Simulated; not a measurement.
# CoAl: results and run times by method

CoAl has 2 atoms, and is taken here with a charge of +1 and with spin multiplicity 4, which need not be its ground state. A run at the PBE0-D4/def2-SVP level (49 basis functions) finished in 4.3 s, on 2 threads of a virtual AMD Turin (Zen 5). Every run below took under a minute.

Neighbour distances: Co–Al 2.47 Å. Single points, computed with an electronic-structure code. Settings: unrestricted. Each run used 2 threads of a virtual AMD Turin (Zen 5).

| Method | Basis | Energy (hartree) | Wall time | Notes |
| --- | --- | --- | --- | --- |
| LDA | def2-TZVPP | −1621.29653 | 13 s |  |
| PBE-D4 | def2-TZVPP | −1624.55130 | 18 s |  |
| r²SCAN-D4 | def2-TZVPP | −1624.87324 | 24 s |  |
| B3LYP-D4 | def2-TZVPP | −1624.98356 | 8.2 s |  |
| PBE0-D4 | def2-SVP (49 functions) | −1624.27544 | 4.3 s |  |
| ωB97M-V | def2-TZVPP | −1624.82504 | 21 s |  |
| B2PLYP | def2-TZVPP | −1624.62758 | 15 s | 10 frozen orbitals |

No ratio to PBE-D4/def2-TZVPP is drawn for the higher levels, because of different settings or searches for a lower state.

The PBE0-D4/def2-SVP run was launched with `dft run input.yaml --threads 2 --pin off --max-ram 5120MiB --backend cpu --events-out ev --progress --plain --runs-dir out`.

Each time is the wall time of a single run on a shared host, where other jobs can slow it. The program was a development build of December 2026, and later builds may differ in speed. Unless noted, its times include a search for a lower state from other starts. Results belong to these settings; their convergence is not shown here.
